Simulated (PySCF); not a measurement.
What WP04 and PBE0 cost for C7H10SSi

C7H10SSi (SMILES CS[SiH2]c1ccccc1) has 19 atoms, and is taken here as neutral and with spin multiplicity 1. An NMR calculation at the PBE0/pcSseg-1 level (217 basis functions) needed 75 s in PySCF, on 1 thread of an Arm Neoverse N1.

Neighbour distances include: Si–S 2.14 Å, C–S 1.82 Å, Si–C 1.87 Å, C–C 1.39 to 1.40 Å. NMR calculations, computed with PySCF 2.14.0 (with in-house routines). Settings: pcSseg-1 (217 functions); density fitting. Hardware for each run: 1 thread of an Arm Neoverse N1.

Method  Mean C shielding (ppm)  Mean H shielding (ppm)  HOMO–LUMO gap (eV)  Wall time  Notes
PBE0    65.8                    25.81                   6.14                75 s       also field gradients
WP04    53.5                    26.44                   5.21                65 s

No ratio is drawn from the two times, since the runs differ in settings.

Each time is the wall time of a single run on a shared host, where other jobs can slow it. Results belong to these settings; their convergence is not shown here.
